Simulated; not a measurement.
# The cost of calculations on C22H13AgS

C22H13AgS has 37 atoms, and is taken here with a charge of −1 and with spin multiplicity 2. A run at the PBE0-D4/def2-TZVP level (837 basis functions) needed 11 s, on one NVIDIA H100 GPU and 2 threads of an AMD EPYC 7R13 (Zen 3).

Neighbour distances: Ag–S 2.35 Å, C–S 1.78 Å, C–C 1.23 to 1.42 Å, C–H 1.10 Å. Single points, computed with an electronic-structure code. Settings: def2-TZVP (837 functions); unrestricted; no search from other starts; density fitting; core potential. Each run used one NVIDIA H100 GPU and 2 threads of an AMD EPYC 7R13 (Zen 3).

| Method | Energy (hartree) | Wall time | Notes |
| --- | --- | --- | --- |
| PBE-D4 | −1390.46930 | 7.5 s | started from an earlier run |
| PBE0-D4 | −1390.51857 | 11 s |  |
| r²SCANh-D4 | −1391.13357 | 11 s | started from an earlier run |

No ratio to PBE-D4 is drawn for PBE0-D4 or r²SCANh-D4, because of different settings or a start from an earlier run.

The PBE0-D4 run was launched with `dft run in.yaml --threads 2 --pin off --events-out ev --progress --plain --max-ram 32768MiB --backend cuda --devices 0, --max-vram 18GiB`.

Times are wall-clock times, each measured once on a shared host, where other jobs can slow it. Other jobs may have used the GPU too. The program was a development build of December 2026, and later builds may differ in speed. Results belong to these settings; their convergence is not shown here.
